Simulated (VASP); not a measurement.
# What PBE and r²SCAN cost for KY3F10

The system is a periodic cell of composition KY3F10. A run at the r²SCAN level (28 atoms, 4×4×4 k mesh) took 5.6 min in VASP, on one NVIDIA H100 GPU and 1 MPI rank on an AMD EPYC 7R13 (Zen 3).

Cell: 28 atoms, space group Fm-3m, edges of 8.163 Å, angles of 60°, 13.74 Å³ per atom. Single points with forces and stress, computed with VASP 6.6.1. Settings: plane waves to 520 eV with PAW (F, K_sv, Y_sv); no spin polarisation.
- PBE (3×3×3 mesh): 20 min with 1 MPI rank on an Intel Xeon 6975P-C (Granite Rapids); gap 7.02 eV, pressure 2.8 GPa, largest force 0.019 eV/Å
- r²SCAN (4×4×4 mesh; also field gradients): 5.6 min on one NVIDIA H100 GPU and 1 MPI rank on an AMD EPYC 7R13 (Zen 3); gap 7.58 eV, pressure −0.3 GPa, largest force 0.080 eV/Å

No cost ratio is given, since the runs differ in hardware and settings. The time of r²SCAN includes a first step with PBE, which took 2.1 min.

Each step of the r²SCAN run was launched with `mpirun -np 1 vasp_std > vasp.out`.

Times are wall-clock times, each measured once on a shared host, where other jobs can slow it. Other jobs may have used the GPU too. Gaps are read on the k mesh, which can miss the band edges. The results hold for the settings shown, and need not be converged.
